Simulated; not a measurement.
# Timings for C2H9B2N: PBE, CCSD(T) and more

C2H9B2N has 14 atoms, and is taken here as neutral and with spin multiplicity 1. A run at the CCSD(T)/def2-TZVPP level (281 basis functions) took 2.9 min, on 4 threads of an Arm Neoverse V1. Every run below took under five minutes.

Neighbour distances include: C–N 1.50 Å, C–C 1.51 Å, B–N 1.61 Å, B–C 1.55 to 1.57 Å. Single points, computed with an electronic-structure code. Each run used 4 threads of an Arm Neoverse V1.

| Method | Basis | Energy (hartree) | Correlation energy (hartree) | HOMO–LUMO gap (eV) | Dipole (D) | Wall time | Notes |
| --- | --- | --- | --- | --- | --- | --- | --- |
| PBE-D4 | def2-TZVPP (281 functions) | −185.84118 | – | 3.39 | 2.83 | 3.0 s | also forces |
| r²SCAN-D4 | def2-TZVPP (281 functions) | −185.98924 | – | 4.02 | 2.87 | 4.9 s | also forces |
| PBE0-D4 | def2-TZVPP (281 functions) | −185.87767 | – | 5.67 | – | 2.9 s |  |
| ωB97M-V | def2-TZVPP (281 functions) | −186.00524 | – | 9.86 | 2.91 | 12 s | also forces |
| ωB97X-V | def2-TZVPP (281 functions) | −186.06054 | – | 10.25 | – | 8.0 s |  |
| B2PLYP | def2-TZVPP (281 functions) | −185.92816 | – | – | – | 6.0 s | 5 frozen orbitals |
| MP2 | def2-QZVPP (555 functions) | −185.65496 | −0.82642 | – | – | 30 s | 5 frozen orbitals |
| CCSD(T) | def2-TZVPP (281 functions) | −185.68162 | −0.86194 | – | – | 2.9 min | 5 frozen orbitals |

With matching settings and hardware, r²SCAN-D4/def2-TZVPP took about 1.7 times as long as PBE-D4/def2-TZVPP, and ωB97M-V/def2-TZVPP about 3.9 times. No ratio to PBE-D4/def2-TZVPP is drawn for the other higher levels, since the runs differ in settings.

The CCSD(T)/def2-TZVPP run was launched with `dft run in.yaml --threads 4 --pin off --events-out ev --progress --plain --max-ram 10444MiB`.

Times are wall-clock times, each measured once on a host shared with other jobs, which makes it rough. The times of the program are those of a development build of December 2026. Unless noted, its times include a search for a lower state from other starts. The results hold for the settings shown, and need not be converged.
